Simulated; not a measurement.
# How long does r²SCAN take for C5H9Al?

C5H9Al (SMILES [AlH2][CH]1C=CCC1) has 15 atoms, and is taken here as neutral and with spin multiplicity 1. A run at the r²SCAN-D4/def2-SVP level (133 basis functions) needed 1.3 s, on 4 threads of an Intel Xeon Platinum 8375C (Ice Lake).

Neighbour distances: Al–C 2.03 Å, C–C 1.33 to 1.55 Å, Al–H 1.55 to 1.56 Å, C–H 1.08 to 1.13 Å. Single points, computed with an electronic-structure code. Each run used 4 threads of an Intel Xeon Platinum 8375C (Ice Lake).
- r²SCAN-D4 (def2-SVP, 133 functions; no search from other starts): 1.3 s; energy −437.95029 hartree
- HF (STO-3G, 43 functions): 0.16 s; energy −431.23093 hartree

No cost ratio is given, since the runs differ in settings.

The r²SCAN-D4/def2-SVP run was launched with `dft run input.yaml --threads 4 --pin off --max-ram 7830MiB --events-out events.jsonl --progress --plain --runs-dir runs`.

Each time is the wall time of a single run on a shared host, where other jobs can slow it. The times of the program are those of a development build of December 2026. Unless noted, its times include a search for a lower state from other starts. Results belong to these settings; their convergence is not shown here.
